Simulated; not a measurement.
# C5H6O: results and run times by method

C5H6O (SMILES C=C1CC(=C)O1) has 12 atoms, and is taken here as neutral and with spin multiplicity 1. A run at the r²SCAN-D4/def2-SVP level (114 basis functions) finished in 2.2 s, on 2 threads of an Arm Neoverse V2.

Neighbour distances: C–O 1.39 Å, C–C 1.32 to 1.51 Å, C–H 1.07 to 1.09 Å. Single points, computed with an electronic-structure code. Each one ran with 2 threads of an Arm Neoverse V2.

| Method | Basis | Energy (hartree) | Wall time | Notes |
| --- | --- | --- | --- | --- |
| r²SCAN-D4 | def2-SVP (114 functions) | −268.93242 | 2.2 s | no search from other starts |
| HF | STO-3G (36 functions) | −264.26773 | 0.16 s |  |

No ratio is drawn from the two times, since the runs differ in settings.

The r²SCAN-D4/def2-SVP run was launched with `dft run input.yaml --threads 2 --pin off --max-ram 4350MiB --events-out events.jsonl --progress --plain --runs-dir runs`.

Times are wall-clock times, each measured once on a host shared with other jobs, which makes it rough. The times of the program are those of a development build of December 2026. Unless noted, its times include a search for a lower state from other starts. Results belong to these settings; their convergence is not shown here.
